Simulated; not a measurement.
# Timings for BeAl35N36: PBE, HSE06 and more

The system is a supercell of composition BeAl35N36. A run at the HSE06 level (72 atoms, 1×1×1 shifted k mesh) took 1.9 min, on 8 threads of an Intel Xeon 6975P-C (Granite Rapids), building on an earlier run. Every run below took under five minutes.

Cell: 72 atoms, edges of 9.389, 9.389 and 10.035 Å, angles of 90°, 90° and 120°, 10.64 Å³ per atom. Single points with forces, computed with an electronic-structure code. Settings: spin-polarised; total moment held. Each one ran with 8 threads of an Intel Xeon 6975P-C (Granite Rapids).

| Method | Basis | k mesh | Gap (eV) | Largest force (eV/Å) | Net moment (μB) | Wall time | Notes |
| --- | --- | --- | --- | --- | --- | --- | --- |
| PBE | PAW (an earlier set), 420 eV | 2×2×2 shifted | 0.52 | 0.075 | 1.00 | 26 s | started from an earlier run; also populations, field gradients and analysis of states |
| r²SCAN | PAW (an earlier set), 500 eV | 1×1×1 shifted | 1.01 | 0.289 | 1.00 | 13 s |  |
| HSE06 | PAW (an earlier set), 420 eV | 1×1×1 shifted | 1.85 | 0.500 | 1.00 | 1.9 min | started from an earlier run; also populations, field gradients and analysis of states |

No ratio to PBE is drawn for r²SCAN or HSE06, since the runs differ in settings.

The HSE06 run was launched with `dft run input.yaml --threads 8 --pin off --max-ram 19783MiB --backend cpu --events-out ev --progress --plain --runs-dir out`.

Each time is the wall time of a single run on a host shared with other jobs, which makes it rough. The times of the program are those of a development build of December 2026. With spin, its times can include a search for a lower state. Gaps lie between the cell's highest filled and lowest empty level on the k mesh. The 1×1×1 mesh is coarse, and a denser one would cost more. Results belong to these settings; their convergence is not shown here.
